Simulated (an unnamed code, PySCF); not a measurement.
# The cost of calculations on C2H7NSi

C2H7NSi (SMILES C[SiH]1CN1) has 11 atoms, and is taken here as neutral and with spin multiplicity 1. A run at the CCSD(T)/def2-TZVPP level (233 basis functions) needed 6.5 min in the unnamed code, on 2 threads of an Arm Neoverse V2.

Neighbour distances include: Si–N 1.72 Å, Si–C 1.83 to 1.86 Å, C–N 1.50 Å, Si–H 1.48 Å. Single points, computed with the unnamed code. Each run used 2 threads of an Arm Neoverse V2.

| Method | Basis | Energy (hartree) | Correlation energy (hartree) | HOMO–LUMO gap (eV) | Dipole (D) | Wall time | Notes |
| --- | --- | --- | --- | --- | --- | --- | --- |
| LDA | def2-TZVPP (233 functions) | −422.33715 | – | 4.84 | – | 1.5 s |  |
| revPBE-D4 | def2-TZVPP (233 functions) | −424.63171 | – | 4.92 | – | 2.5 s |  |
| B97M-V | def2-TZVPP (233 functions) | −424.62937 | – | 5.40 | – | 11 s |  |
| r²SCAN-D4 | def2-TZVPP (233 functions) | −424.60373 | – | 5.46 | 2.01 | 5.5 s | also forces |
| HSE06-D4 | def2-TZVPP (233 functions) | −424.41569 | – | 6.24 | – | 3.8 s |  |
| PBE0-D4 | def2-TZVPP (233 functions) | −424.43066 | – | 7.01 | – | 3.3 s |  |
| ωB97X-V | def2-TZVPP (233 functions) | −424.62323 | – | 11.36 | – | 9.5 s |  |
| PBE-QIDH | def2-TZVPP (233 functions) | −424.31970 | – | – | – | 6.0 s | 8 frozen orbitals |
| MP2 | def2-QZVPP (451 functions) | −423.96909 | −0.72572 | – | – | 26 s | 8 frozen orbitals |
| RPA@PBE | def2-TZVPP (233 functions) | −424.32815 | −1.14512 | – | – | 6.5 s | 8 frozen orbitals |
| CCSD(T) | def2-TZVPP (233 functions) | −423.97713 | −0.74960 | – | – | 6.5 min | 8 frozen orbitals |

At the same numerical settings on the same kind of machine, PBE-QIDH/def2-TZVPP took about 4.0 times as long as LDA/def2-TZVPP, RPA@PBE/def2-TZVPP about 4.3 times and CCSD(T)/def2-TZVPP about 260 times. No ratio to LDA/def2-TZVPP is drawn for r²SCAN-D4/def2-TZVPP or MP2/def2-QZVPP, since the runs differ in settings.

Neighbour distances include: Si–N 1.72 Å, Si–C 1.83 to 1.86 Å, C–N 1.50 Å, Si–H 1.48 Å. Single points, run with PySCF 2.14.0. Each one ran with 1 thread of an Intel Xeon at 2.5 GHz (Skylake/Cascade Lake).

| Method | Basis | Energy (hartree) | Correlation energy (hartree) | HOMO–LUMO gap (eV) | Dipole (D) | Notes |
| --- | --- | --- | --- | --- | --- | --- |
| PBE | 6-31+G* (90 functions) | −424.28869 | – | 4.69 | 2.16 | also forces |
| HF | def2-SVP (95 functions) | −422.96463 | – | 13.87 | 2.28 | also forces |
| PBE0 | def2-SVP (95 functions) | −424.16345 | – | 7.36 | 2.07 | also forces |
| MP2 | 3-21G (54 functions) | −421.21273 | −0.34199 | – | – | 8 frozen orbitals; also forces |
| CCSD(T) | cc-pVDZ (95 functions) | −423.77801 | −0.62024 | – | – | 8 frozen orbitals |

The CCSD(T)/def2-TZVPP run was launched with `dft run in.yaml --threads 2 --pin off --events-out ev --progress --plain --max-ram 4352MiB`.

Each time is the wall time of a single run on a shared host, where other jobs can slow it. The times of the unnamed code are those of a development build of December 2026. Unless noted, its times include a search for a lower state from other starts. Results belong to these settings; their convergence is not shown here.
